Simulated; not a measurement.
# What PBE and MP2 cost for SnGe7

SnGe7 has 8 atoms, and is taken here as neutral and with spin multiplicity 1. A run at the MP2/def2-SVP level (250 basis functions) took 27 s, on 4 threads of an Arm Neoverse V1, building on an earlier run. Every run below took under five minutes.

Neighbour distances: Sn–Ge 2.71 to 3.00 Å, Ge–Ge 2.45 to 2.80 Å. Single points, run with an electronic-structure code. Settings: no search from other starts. Each run used 4 threads of an Arm Neoverse V1.

| Method | Basis | Energy (hartree) | Correlation energy (hartree) | HOMO–LUMO gap (eV) | Wall time | Notes |
| --- | --- | --- | --- | --- | --- | --- |
| LDA | def2-TZVP (386 functions) | −14731.21120 | – | 1.14 | 8.5 s | core potential; started from an earlier run |
| PBE | def2-mTZVP (288 functions) | −14751.35955 | – | – | 8.5 s | core potential |
| r²SCAN-D4 | def2-TZVP (386 functions) | −14753.56311 | – | 1.33 | 34 s | core potential; started from an earlier run |
| HF | STO-3G (153 functions) | −20325.53441 | – | 6.76 | 7.0 s |  |
| PBE0-D4 | def2-TZVP (386 functions) | −14751.74636 | – | 2.42 | 62 s | core potential; started from an earlier run |
| r²SCAN0-D4 | def2-TZVP (386 functions) | −14753.38767 | – | 2.51 | 66 s | core potential; started from an earlier run |
| MP2 | def2-SVP (250 functions) | −14740.86182 | −1.72632 | – | 27 s | 67 frozen orbitals; core potential; started from an earlier run |

No ratio to PBE/def2-mTZVP is drawn for the higher levels, since the runs differ in settings.

The MP2/def2-SVP run was launched with `dft run in.yaml --threads 4 --pin off --events-out ev --progress --plain --max-ram 6963MiB`.

Each time is the wall time of a single run on a host shared with other jobs, which makes it rough. The program was a development build of December 2026, and later builds may differ in speed. Results belong to these settings; their convergence is not shown here.
